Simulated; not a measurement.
# The cost of calculations on GeBr4

The system is a crystal of composition GeBr4. A run at the r²SCAN level (10 atoms, 4×4×4 k mesh) finished in 64 s, on 1 thread of an Intel Xeon at 2.7 GHz. Every run below took under ten minutes.

Cell: 10 atoms, space group P-42_1c, edges of 8.967, 8.967 and 6.450 Å, angles of 90°, 51.86 Å³ per atom. Single points with forces and stress, run with an electronic-structure code. Settings: a 4×4×4 k mesh; no spin polarisation. Each run used 1 thread of an Intel Xeon at 2.7 GHz.

| Method | Basis | Gap (eV) | Pressure (GPa) | Largest force (eV/Å) | Wall time | Notes |
| --- | --- | --- | --- | --- | --- | --- |
| PBE | PAW, 420 eV | 3.07 | 0.0 | 0.009 | 9.2 min | also bands on a path, DOS, Bader charges, populations and fields on a grid |
| r²SCAN | PAW, 500 eV | 3.54 | −0.8 | 0.339 | 64 s |  |

No ratio is drawn from the two times, since the runs differ in settings.

The r²SCAN run was launched with `dft run input.yaml --threads 1 --pin off --max-ram 2560MiB --backend cpu --events-out ev --progress --plain --runs-dir out`.

Each time is the wall time of a single run on a shared host, where other jobs can slow it. The times of the program are those of a development build of December 2026. Gaps are read on the k mesh, which can miss the band edges. Results belong to these settings; their convergence is not shown here.
